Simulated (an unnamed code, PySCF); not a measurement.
# The cost of calculations on C2H3AlF2

C2H3AlF2 (SMILES FC=[C](F)[AlH2]) has 8 atoms, and is taken here as neutral and with spin multiplicity 1. A run at the CCSD(T)/def2-QZVPP level (388 basis functions) needed 15 s in the unnamed code, on one NVIDIA H100 GPU and 2 threads of an AMD EPYC 7R13 (Zen 3).

Neighbour distances include: Al–C 1.95 Å, C–F 1.33 to 1.35 Å, C–C 1.33 Å, Al–H 1.58 Å. Single points, run with the unnamed code.

| Method | Basis | Energy (hartree) | Correlation energy (hartree) | HOMO–LUMO gap (eV) | Dipole (D) | Wall time | Hardware | Notes |
| --- | --- | --- | --- | --- | --- | --- | --- | --- |
| PBE-D4 | def2-TZVPP (208 functions) | −519.77956 | – | 3.78 | 1.61 | 2.2 s | 2 threads, AMD EPYC 7R13 (Zen 3) | also forces |
| r²SCAN-D4 | def2-TZVPP (208 functions) | −520.04559 | – | 4.27 | 1.74 | 4.0 s | 2 threads, AMD EPYC 7R13 (Zen 3) | also forces |
| B3LYP-D4 | def2-TZVPP (208 functions) | −520.23788 | – | 5.34 | 1.93 | 4.0 s | 2 threads, AMD EPYC 7R13 (Zen 3) | also forces |
| PBE0-D4 | def2-TZVPP (208 functions) | −519.80376 | – | 5.77 | – | 2.4 s | 2 threads, AMD EPYC 7R13 (Zen 3) |  |
| ωB97M-V | def2-TZVPP (208 functions) | −520.10322 | – | 9.66 | 1.98 | 9.0 s | 2 threads, AMD EPYC 7R13 (Zen 3) | also forces |
| B2PLYP | def2-TZVPP (208 functions) | −519.90951 | – | – | – | 5.0 s | 2 threads, AMD EPYC 7R13 (Zen 3) | 9 frozen orbitals |
| CCSD(T) | def2-TZVPP (208 functions) | −519.29210 | −0.94331 | – | – | 8.0 s | 1 × NVIDIA H100 + 2 threads, AMD EPYC 7R13 (Zen 3) | 9 frozen orbitals |
| CCSD(T) | def2-QZVPP (388 functions) | −519.38195 | −1.01361 | – | – | 15 s | 1 × NVIDIA H100 + 2 threads, AMD EPYC 7R13 (Zen 3) | 9 frozen orbitals |

At the same numerical settings on the same kind of machine, r²SCAN-D4/def2-TZVPP took about 1.9 times as long as PBE-D4/def2-TZVPP, and ωB97M-V/def2-TZVPP about 4.2 times. No ratio to PBE-D4/def2-TZVPP is drawn for some of the others, since the runs differ in hardware or settings.

Neighbour distances at the start include: Al–C 2.00 Å, C–F 1.34 to 1.36 Å, C–C 1.34 Å, Al–H 1.54 Å. Geometry optimisation, run with the unnamed code. Settings: def2-TZVP (179 functions). PBE0-D4 took 13 s on one NVIDIA H100 GPU and 2 threads of an AMD EPYC 7R13 (Zen 3). Result: energy −519.80299 hartree, dipole 1.92 D.

Neighbour distances include: Al–C 1.95 Å, C–F 1.33 to 1.35 Å, C–C 1.33 Å, Al–H 1.58 Å. Single point, computed with PySCF 2.14.0. Settings: ccECP-cc-pVTZ (187 functions); core potential. MP2 result: energy −63.56067 hartree, correlation energy −0.88506 hartree.

The CCSD(T)/def2-QZVPP run was launched with `dft run in.yaml --threads 2 --pin off --events-out ev --progress --plain --max-ram 32768MiB --backend cuda --devices 0, --max-vram 18GiB`.

Times are wall-clock times, each measured once on a shared host, where other jobs can slow it. Other jobs may have used the GPU too. The unnamed code was a development build of December 2026, and later builds may differ in speed. Unless noted, its times include a search for a lower state from other starts. The results hold for the settings shown, and need not be converged.
